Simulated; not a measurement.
# Ti4SnSi3: results and run times by method

The system is a crystal of composition Ti4SnSi3. A relaxation of cell and atoms at the r²SCAN level (16 atoms, 6×6×6 k mesh) finished in 6.8 min, on 2 threads of a virtual AMD Turin (Zen 5).

Starting cell: 16 atoms, space group Pmmm, edges of 5.704, 5.704 and 7.752 Å, angles of 90°, 90° and 98.7°, 15.58 Å³ per atom. Relaxation of cell and atoms, run with an electronic-structure code. Settings: plane waves to 500 eV with PAW; a 6×6×6 k mesh; no spin polarisation. r²SCAN took 6.8 min on 2 threads of a virtual AMD Turin (Zen 5). Result: relaxed volume 15.80 Å³/atom, no gap.

Starting cell: 16 atoms, space group Pmmm, edges of 5.660, 5.660 and 7.709 Å, angles of 90°, 90° and 98.5°, 15.26 Å³ per atom. Relaxation of cell and atoms, computed with an electronic-structure code. Settings: plane waves to 420 eV with PAW; a 6×6×6 k mesh; no spin polarisation. PBEsol took 7.1 min on 2 threads of an Arm Neoverse N1. Result: relaxed volume 15.43 Å³/atom, no gap.

The r²SCAN run was launched with `dft run input.yaml --threads 2 --pin off --max-ram 5120MiB --backend cpu --events-out ev --progress --plain --runs-dir out`.

Each time is the wall time of a single run on a shared host, where other jobs can slow it. The program was a development build of December 2026, and later builds may differ in speed. The results hold for the settings shown, and need not be converged.
